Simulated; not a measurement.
# GaAlSnH3 at 2 levels of theory: results, times and hardware

GaAlSnH3 (SMILES [AlH][Sn][GaH2]) has 6 atoms, and is taken here as neutral and with spin multiplicity 2. A run at the r²SCAN-D4/def2-SVP level (91 basis functions) finished in 1.8 s, on 2 threads of an Intel Xeon 6975P-C (Granite Rapids). Every run below took under a minute.

Neighbour distances: Ga–Sn 2.66 Å, Al–Sn 2.52 Å, Ga–H 1.62 Å, Al–H 1.59 Å. Single points, run with an electronic-structure code. Settings: unrestricted. Hardware for each run: 2 threads of an Intel Xeon 6975P-C (Granite Rapids).
- r²SCAN-D4 (def2-SVP, 91 functions; no search from other starts; core potential): 1.8 s; energy −2383.06968 hartree
- HF (STO-3G, 57 functions): 16 s; energy −8105.00570 hartree

No cost ratio is given, since the runs differ in settings. ⟨S²⟩ of the unrestricted determinant reaches 1.80, against 0.75 for a pure spin state.

The r²SCAN-D4/def2-SVP run was launched with `dft run input.yaml --threads 2 --pin off --max-ram 4350MiB --events-out events.jsonl --progress --plain --runs-dir runs`.

Times are wall-clock times, each measured once on a shared host, where other jobs can slow it. The program was a development build of December 2026, and later builds may differ in speed. Unless noted, its times include a search for a lower state from other starts. Results belong to these settings; their convergence is not shown here.
